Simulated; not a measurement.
WH3O2Cl3: results and run times by method

WH3O2Cl3 has 9 atoms, and is taken here as neutral and with spin multiplicity 1. A geometry optimisation at the B3LYP-D4/def2-SVP level (129 basis functions) needed 82 s, on 2 threads of an Arm Neoverse V1.

Neighbour distances at the start: W–Cl 2.39 Å, W–O 1.94 Å, W–H 1.72 Å, O–H 1.01 Å. Geometry optimisation, run with an electronic-structure code. Settings: def2-SVP (129 functions); core potential. B3LYP-D4 took 82 s on 2 threads of an Arm Neoverse V1. Result: energy −1599.63736 hartree, dipole 2.84 D.

Neighbour distances at the start: W–Cl 2.27 to 2.43 Å, W–O 1.86 Å, W–H 1.70 Å, O–H 0.97 to 0.98 Å. Geometry optimisation, computed with an electronic-structure code. Settings: def2-SVP (129 functions); core potential. PBE0-D4 took 23 s on 4 threads of an Arm Neoverse V1. Result: energy −1598.94707 hartree, dipole 2.78 D.

The B3LYP-D4 run was launched with:
    dft run input.yaml --threads 2 --pin off --max-ram 3072MiB --backend cpu --events-out ev --progress --plain --runs-dir out

Times are wall-clock times, each measured once on a host shared with other jobs, which makes it rough. The program was a development build of December 2026, and later builds may differ in speed. Unless noted, its times include a search for a lower state from other starts. Results belong to these settings; their convergence is not shown here.
